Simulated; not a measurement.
How long does CCSDT(Q) take for WN?

WN has 2 atoms, and is taken here with a charge of +1 and with spin multiplicity 5, which need not be its ground state. A run at the CCSDT(Q)/def2-TZVPP level (87 basis functions) finished in 77 s, on one NVIDIA H100 GPU and 2 threads of an AMD EPYC 7R13 (Zen 3). Every run below took under five minutes.

Neighbour distances: W–N 1.84 Å. Single points, computed with an electronic-structure code. Settings: core potential.

Method    Basis                       Energy (hartree)  Correlation energy (hartree)  Wall time  Hardware                                            Notes
BLYP      def2-QZVPP (138 functions)  −121.37565        –                             4.8 s      1 × NVIDIA H100 + 2 threads, AMD EPYC 7R13 (Zen 3)  unrestricted
PBE       def2-QZVPP (138 functions)  −121.36734        –                             4.2 s      1 × NVIDIA H100 + 2 threads, AMD EPYC 7R13 (Zen 3)  unrestricted
B97M-V    def2-QZVPP (138 functions)  −121.37365        –                             20 s       1 × NVIDIA H100 + 2 threads, AMD EPYC 7R13 (Zen 3)  unrestricted
r²SCAN    def2-QZVPP (138 functions)  −121.39854        –                             10 s       1 × NVIDIA H100 + 2 threads, AMD EPYC 7R13 (Zen 3)  unrestricted
HF        def2-QZVPP (138 functions)  −120.49172        –                             25 s       1 thread, AMD EPYC 7R13 (Zen 3)                     unrestricted
B3LYP     def2-QZVPP (138 functions)  −121.40278        –                             2.0 s      1 × NVIDIA H100 + 2 threads, AMD EPYC 7R13 (Zen 3)  unrestricted
PBE0      def2-QZVPP (138 functions)  −121.30970        –                             1.6 s      1 × NVIDIA H100 + 2 threads, AMD EPYC 7R13 (Zen 3)  unrestricted
ωB97M-V   def2-QZVPP (138 functions)  −121.26735        –                             5.5 s      1 × NVIDIA H100 + 2 threads, AMD EPYC 7R13 (Zen 3)  unrestricted
B2PLYP    def2-QZVPP (138 functions)  −121.15393        –                             5.5 s      1 × NVIDIA H100 + 2 threads, AMD EPYC 7R13 (Zen 3)  5 frozen orbitals; unrestricted
RPA@PBE   def2-SVP (46 functions)     −120.77032        −0.41940                      14 s       1 thread, Arm Neoverse V1                           5 frozen orbitals; unrestricted
CCSD(T)   def2-SVP (46 functions)     −120.65314        −0.28500                      19 s       1 thread, Arm Neoverse V1                           5 frozen orbitals; restricted open-shell; also forces
CCSDT(Q)  def2-SVP (46 functions)     −120.65552        −0.28737                      59 s       1 thread, Arm Neoverse V1                           5 frozen orbitals; restricted open-shell

No ratio to PBE/def2-QZVPP is drawn for the higher levels, because of different hardware or settings or searches for a lower state. ⟨S²⟩ of the unrestricted determinant reaches 6.68, against 6.00 for a pure spin state. CCSDT(Q)/def2-SVP lies 2.38 millihartree below CCSD(T)/def2-SVP. The T1 diagnostic reaches 0.049, so coupled cluster is less dependable here than usual.

Another geometry was used too. Neighbour distances: W–N 1.68 Å. Single points, computed with an electronic-structure code. Settings: def2-TZVPP (87 functions); unrestricted; core potential.

Method    Energy (hartree)  Correlation energy (hartree)  Wall time  Hardware                                            Notes
PBE       −121.36593        –                             7.0 s      1 thread, AMD EPYC 7R13 (Zen 3)
CCSD(T)   −120.79441        −0.31506                      23 s       1 × NVIDIA H100 + 2 threads, AMD EPYC 7R13 (Zen 3)  5 frozen orbitals
CCSDT(Q)  −120.79968        −0.32033                      77 s       1 × NVIDIA H100 + 2 threads, AMD EPYC 7R13 (Zen 3)  5 frozen orbitals

No ratio to PBE is drawn for CCSD(T) or CCSDT(Q), since the runs differ in hardware. ⟨S²⟩ of the unrestricted determinant reaches 6.44, against 6.00 for a pure spin state. CCSDT(Q) lies 5.27 millihartree below CCSD(T). The T1 diagnostic reaches 0.080, so coupled cluster is less dependable here than usual.

The CCSDT(Q)/def2-TZVPP run was launched with:
    dft run in.yaml --threads 2 --pin off --events-out ev --progress --plain --max-ram 23808MiB --backend cuda --devices 0, --max-vram 18GiB

Each time is the wall time of a single run on a host shared with other jobs, which makes it rough. Other jobs may have used the GPU too. The program was a development build of December 2026, and later builds may differ in speed. Unless noted, its times include a search for a lower state from other starts. The results hold for the settings shown, and need not be converged.
